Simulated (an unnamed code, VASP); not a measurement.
# What PBE and PBE0 cost for Am

The system is a crystal of composition Am. A run at the PBE0 level (4 atoms, 6×6×2 k mesh) needed 2.9 h in VASP, on one NVIDIA H100 GPU and 1 MPI rank on an AMD EPYC 7R13 (Zen 3).

Cell: 4 atoms, space group P6_3/mmc, edges of 3.454, 3.454 and 11.378 Å, angles of 90°, 90° and 120°, 29.40 Å³ per atom. Single points with forces, stress and populations, run with VASP 6.6.1. Settings: spin-polarised.

| Method | Basis | k mesh | Gap (eV) | Pressure (GPa) | Net moment (μB) | Wall time | Hardware |
| --- | --- | --- | --- | --- | --- | --- | --- |
| PBE | PAW (Am), 500 eV | 10×10×3 | none | 0.4 | 0.07 | 7.1 min | 1 MPI rank, Intel Xeon Platinum 8375C (Ice Lake) |
| PBE0 | PAW (Am), 450 eV | 6×6×2 | none | 4.7 | 0.46 | 2.9 h | 1 × NVIDIA H100 + 1 MPI rank, AMD EPYC 7R13 (Zen 3) |

No cost ratio is given, since the runs differ in hardware and settings. The time of PBE0 includes a first step with PBE, which took 4.1 min.

Another cell: 4 atoms, space group P6_3/mmc, edges of 3.641, 3.641 and 11.861 Å, angles of 90°, 90° and 120°, 34.05 Å³ per atom. Single point with forces and stress, computed with the unnamed code. Settings: plane waves to 500 eV with PAW; a 10×10×4 k mesh; no spin polarisation; r²SCAN. Result: no gap, pressure −10.0 GPa, largest force 0.017 eV/Å.

Each step of the PBE0 run was launched with `mpirun -np 1 vasp_std > vasp.out`.

Times are wall-clock times, each measured once on a shared host, where other jobs can slow it. Other jobs may have used the GPU too. The unnamed code was a development build of December 2026. Some runs may not have reached the lowest state. The results hold for the settings shown, and need not be converged.
